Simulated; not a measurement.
# Timings for C24H18: PBE, PBE0 and more

C24H18 (SMILES c1ccc(-c2ccc(-c3ccc(-c4ccccc4)cc3)cc2)cc1) has 42 atoms, and is taken here as neutral and with spin multiplicity 1. A run at the PBE0-D4/def2-TZVP level (852 basis functions) finished in 9.5 s, on one NVIDIA H100 GPU and 2 threads of an AMD EPYC 7R13 (Zen 3), building on an earlier run.

Neighbour distances: C–C 1.39 to 1.48 Å, C–H 1.09 Å. Single points, run with an electronic-structure code. Settings: def2-TZVP (852 functions); no search from other starts; density fitting; started from an earlier run. Hardware for each run: one NVIDIA H100 GPU and 2 threads of an AMD EPYC 7R13 (Zen 3).

| Method | Energy (hartree) | HOMO–LUMO gap (eV) | Wall time | Notes |
| --- | --- | --- | --- | --- |
| PBE-D4 | −924.59460 | 3.02 | 12 s | also forces |
| r²SCAN-D4 | −925.22186 | 3.24 | 13 s | also forces |
| PBE0-D4 | −924.67429 | 4.56 | 9.5 s |  |

No ratio to PBE-D4 is drawn for r²SCAN-D4 or PBE0-D4, because of different settings or a start from an earlier run. A busy host probably lengthened the run of PBE0-D4.

The PBE0-D4 run was launched with `dft run in.yaml --threads 2 --pin off --events-out ev --progress --plain --max-ram 32768MiB --backend cuda --devices 0, --max-vram 18GiB`.

Times are wall-clock times, each measured once on a host shared with other jobs, which makes it rough. Other jobs may have used the GPU too. The times of the program are those of a development build of December 2026. The results hold for the settings shown, and need not be converged.
